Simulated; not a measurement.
# The cost of calculations on C5H5ClO2Ru

C5H5ClO2Ru has 14 atoms, and is taken here as neutral and with spin multiplicity 1. A geometry optimisation at the PBE0/def2-tzvp level (324 basis functions) finished in 3.9 min, on 4 threads of an Arm Neoverse N1. Every run below took under five minutes.

Neighbour distances at the start include: Ru–Cl 2.33 Å, Ru–C 1.89 to 2.28 Å, C–O 1.16 Å, C–C 1.41 Å. Geometry optimisation, run with an electronic-structure code. Settings: def2-tzvp (324 functions); core potential. PBE0 took 3.9 min on 4 threads of an Arm Neoverse N1. Result: energy −898.76414 hartree, dipole 4.33 D.

Neighbour distances at the start include: Ru–Cl 2.43 Å, Ru–C 1.87 to 2.24 Å, C–O 1.13 to 1.14 Å, C–C 1.40 Å. Geometry optimisation, computed with an electronic-structure code. Settings: def2-tzvp (324 functions); core potential. PBE took 2.4 min on 4 threads of an Arm Neoverse N1. Result: energy −898.81294 hartree, dipole 3.56 D.

The PBE0 run was launched with `dft run input.yaml --threads 4 --pin off --max-ram 6144MiB --backend cpu --events-out ev --progress --plain --runs-dir out`.

Each time is the wall time of a single run on a host shared with other jobs, which makes it rough. The times of the program are those of a development build of December 2026. Unless noted, its times include a search for a lower state from other starts. Results belong to these settings; their convergence is not shown here.
